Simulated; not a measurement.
# How long does CCSD(T) take for C2H3F2NO?

C2H3F2NO (SMILES OC(F)=NCF) has 9 atoms, and is taken here as neutral and with spin multiplicity 1. A run at the CCSD(T)/def2-TZVPP level (228 basis functions) took 2.6 min, on 4 threads of an Arm Neoverse V2. Every run below took under five minutes.

Neighbour distances include: C–F 1.33 to 1.37 Å, C–O 1.32 Å, C–N 1.25 to 1.42 Å, O–H 0.97 Å. Single points, run with an electronic-structure code. Each one ran with 4 threads of an Arm Neoverse V2.

| Method | Basis | Energy (hartree) | Correlation energy (hartree) | HOMO–LUMO gap (eV) | Dipole (D) | Wall time | Notes |
| --- | --- | --- | --- | --- | --- | --- | --- |
| LDA | def2-TZVPP (228 functions) | −404.90601 | – | 5.99 | – | 0.90 s |  |
| BLYP-D4 | def2-TZVPP (228 functions) | −407.78895 | – | 6.12 | – | 1.7 s |  |
| B97M-V | def2-TZVPP (228 functions) | −407.73994 | – | 6.93 | – | 7.0 s |  |
| r²SCAN-D4 | def2-TZVPP (228 functions) | −407.65513 | – | 6.70 | 1.55 | 3.7 s | also forces |
| HSE06-D4 | def2-TZVPP (228 functions) | −407.40964 | – | 7.91 | – | 2.4 s |  |
| PBE0-D4 | def2-TZVPP (228 functions) | −407.42782 | – | 8.70 | – | 2.1 s |  |
| ωB97X-V | def2-TZVPP (228 functions) | −407.71169 | – | 13.38 | – | 5.5 s |  |
| PBE-QIDH | def2-TZVPP (228 functions) | −407.36530 | – | – | – | 4.3 s | 6 frozen orbitals |
| MP2 | def2-QZVPP (432 functions) | −407.20442 | −1.35012 | – | – | 16 s | 6 frozen orbitals |
| RPA@PBE | def2-TZVPP (228 functions) | −407.66453 | −1.90160 | – | – | 4.2 s | 6 frozen orbitals |
| CCSD(T) | def2-TZVPP (228 functions) | −407.14472 | −1.30830 | – | – | 2.6 min | 6 frozen orbitals |

At the same numerical settings on the same kind of machine, PBE-QIDH/def2-TZVPP took about 2.5 times as long as BLYP-D4/def2-TZVPP, RPA@PBE/def2-TZVPP about 2.5 times and CCSD(T)/def2-TZVPP about 92 times. No ratio to BLYP-D4/def2-TZVPP is drawn for r²SCAN-D4/def2-TZVPP or MP2/def2-QZVPP, since the runs differ in settings.

The CCSD(T)/def2-TZVPP run was launched with `dft run in.yaml --threads 4 --pin off --events-out ev --progress --plain --max-ram 10444MiB`.

Times are wall-clock times, each measured once on a host shared with other jobs, which makes it rough. The times of the program are those of a development build of December 2026. Unless noted, its times include a search for a lower state from other starts. Results belong to these settings; their convergence is not shown here.
